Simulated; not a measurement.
# TiCuI5 at 2 levels of theory: results, times and hardware

The system is a crystal of composition TiCuI5. A relaxation of cell and atoms at the r²SCAN+rVV10 level (7 atoms, 6×6×6 k mesh) needed 7.4 min, on 4 threads of an Arm Neoverse N1.

Starting cell: 7 atoms, space group Immm, edges of 7.399 Å, angles of 137.4°, 105.5° and 89.8°, 36.03 Å³ per atom. Relaxation of cell and atoms, run with an electronic-structure code. Further output: fields on a grid. Settings: plane waves to 500 eV with PAW; a 6×6×6 k mesh; no spin polarisation. r²SCAN+rVV10 took 7.4 min on 4 threads of an Arm Neoverse N1. Result: relaxed volume 37.10 Å³/atom, gap 0.18 eV.

Starting cell: 7 atoms, space group P1, edges of 7.385, 7.430 and 7.412 Å, angles of 137.6°, 105.1° and 90.2°, 36.09 Å³ per atom. Relaxation of cell and atoms, run with an electronic-structure code. Settings: plane waves to 420 eV with PAW; a 4×4×4 k mesh; no spin polarisation. PBEsol took 8.7 min on 4 threads of an Arm Neoverse N1. Result: relaxed volume 33.41 Å³/atom, gap 0.64 eV.

The r²SCAN+rVV10 run was launched with `dft run input.yaml --threads 4 --pin off --max-ram 4608MiB --backend cpu --events-out ev --progress --plain --runs-dir out`.

Times are wall-clock times, each measured once on a shared host, where other jobs can slow it. The program was a development build of December 2026, and later builds may differ in speed. Gaps are read on the k mesh, which can miss the band edges. Results belong to these settings; their convergence is not shown here.
